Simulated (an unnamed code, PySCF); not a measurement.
# C6H4O2: results and run times by method

C6H4O2 (SMILES C#CC1=CCC(=O)O1) has 12 atoms, and is taken here as neutral and with spin multiplicity 1. A run at the CCSD(T)/def2-SVP level (132 basis functions) needed 20 s in the unnamed code, on 4 threads of an Arm Neoverse V1.

Neighbour distances: C–O 1.19 to 1.39 Å, C–C 1.21 to 1.53 Å, C–H 1.07 to 1.10 Å. Single points, run with the unnamed code. Hardware for each run: 4 threads of an Arm Neoverse V1.
- MP2 (def2-TZVPP, 304 functions; 8 frozen orbitals): 6.9 s; energy −380.70801 hartree, correlation energy −1.37806 hartree
- CCSD(T) (def2-SVP, 132 functions; 8 frozen orbitals): 20 s; energy −380.09449 hartree, correlation energy −1.20390 hartree

No ratio is drawn from the two times, since the runs differ in settings.

Another geometry was used too. Neighbour distances: C–O 1.19 to 1.38 Å, C–C 1.20 to 1.52 Å, C–H 1.05 to 1.09 Å. TDDFT calculation with polarisability, run with PySCF 2.14.0 (with in-house routines). Settings: def2-SVPD (198 functions); density fitting; PBE0 (6 singlets and 2 triplets). Result: lowest singlet excitation 5.18 eV, HOMO–LUMO gap 5.74 eV.

Another geometry was used too. Neighbour distances: C–O 1.19 to 1.39 Å, C–C 1.20 to 1.52 Å, C–H 1.05 to 1.09 Å. Single point, computed with the unnamed code. Settings: def2-SVP (132 functions); no search from other starts. r²SCAN-D4 took 1.6 s on 4 threads of an Arm Neoverse V1. Result: energy −380.91627 hartree.

The CCSD(T)/def2-SVP run was launched with `dft run input.yaml --threads 4 --pin off --max-ram 7830MiB --events-out events.jsonl --progress --plain --runs-dir runs`.

Each time is the wall time of a single run on a shared host, where other jobs can slow it. The times of the unnamed code are those of a development build of December 2026. Unless noted, its times include a search for a lower state from other starts. Results belong to these settings; their convergence is not shown here.
